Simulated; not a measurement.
# RhSb at 3 levels of theory: results, times and hardware

The system is a crystal of composition RhSb. A run at the r²SCAN level (4 atoms, 10×10×6 k mesh) finished in 13 s, on 2 threads of an Arm Neoverse V2. Every run below took under a minute.

Cell: 4 atoms, space group P6_3/mmc, edges of 4.013, 4.013 and 5.618 Å, angles of 90°, 90° and 120°, 19.59 Å³ per atom. Single points with forces, stress and populations, computed with an electronic-structure code. Settings: a 10×10×6 k mesh; no spin polarisation. Each one ran with 2 threads of an Arm Neoverse V2.
- LDA (plane waves to 420 eV with PAW): 4.1 s; no gap, pressure −8.9 GPa
- PBEsol (plane waves to 420 eV with PAW): 4.2 s; no gap, pressure −5.8 GPa
- r²SCAN (plane waves to 500 eV with PAW; also fields on a grid): 13 s; no gap, pressure −3.2 GPa

No ratio to LDA is drawn for r²SCAN, since the runs differ in settings.

The r²SCAN run was launched with `dft run input.yaml --threads 2 --pin off --max-ram 2662MiB --backend cpu --events-out ev --progress --plain --runs-dir out`.

Times are wall-clock times, each measured once on a host shared with other jobs, which makes it rough. The program was a development build of December 2026, and later builds may differ in speed. The results hold for the settings shown, and need not be converged.
